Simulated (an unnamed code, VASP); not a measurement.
How long does HSE06 take for Zn10Si16S10?

The system is an interface cell of composition Zn10Si16S10. A run at the HSE06 level (36 atoms, 4×3×1 k mesh) took 40 s in the unnamed code, on one NVIDIA GB300 GPU and 8 threads of an Arm Neoverse V2.

Cell: 36 atoms, edges of 3.787, 5.356 and 34.458 Å, angles of 90°. Single point with forces, populations and analysis of states, computed with the unnamed code. Settings: plane waves to 420 eV with PAW; a 4×3×1 k mesh; no spin polarisation. HSE06 took 40 s on one NVIDIA GB300 GPU and 8 threads of an Arm Neoverse V2. Result: gap 1.38 eV, largest force 0.264 eV/Å.

The cell is the same as above. Single point with forces and stress, computed with VASP 6.6.1. Settings: plane waves to 400 eV with PAW (S, Si, Zn); a 6×4×1 k mesh; no spin polarisation; PBEsol. Result: gap 0.66 eV, largest force 0.015 eV/Å.

The HSE06 run was launched with:
    dft run in.yaml --threads 8 --pin off --max-ram 76000MiB --runs-dir r --events-out ev --progress --plain --backend cuda --devices 0,

Times are wall-clock times, each measured once on a host shared with other jobs, which makes it rough. Other jobs may have used the GPU too. The times of the unnamed code are those of a development build of December 2026. Gaps lie between the cell's highest filled and lowest empty level on the k mesh. Results belong to these settings; their convergence is not shown here.
